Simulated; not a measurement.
# The cost of calculations on CHAuOS

CHAuOS has 5 atoms, and is taken here as neutral and with spin multiplicity 3, which need not be its ground state. A run at the PBE0-D4/def2-TZVP level (145 basis functions) needed 6.5 s, on 4 threads of an Arm Neoverse V2. Every run below took under a minute.

Neighbour distances: Au–S 2.27 Å, Au–C 1.91 Å, C–O 1.15 Å, S–H 1.36 Å. Single points, computed with an electronic-structure code. Settings: def2-TZVP (145 functions); unrestricted; no search from other starts; core potential. Each one ran with 4 threads of an Arm Neoverse V2.

| Method | Energy (hartree) | Wall time | Notes |
| --- | --- | --- | --- |
| PBE-D4 | −647.60331 | 3.1 s | started from an earlier run |
| r²SCAN-D4 | −647.82405 | 11 s | started from an earlier run |
| PBE0-D4 | −647.57501 | 6.5 s |  |

No ratio to PBE-D4 is drawn for r²SCAN-D4 or PBE0-D4, because of different settings or a start from an earlier run.

The PBE0-D4 run was launched with `dft run in.yaml --threads 4 --pin off --events-out ev --progress --plain --max-ram 3916MiB`.

Each time is the wall time of a single run on a host shared with other jobs, which makes it rough. The times of the program are those of a development build of December 2026. The results hold for the settings shown, and need not be converged.
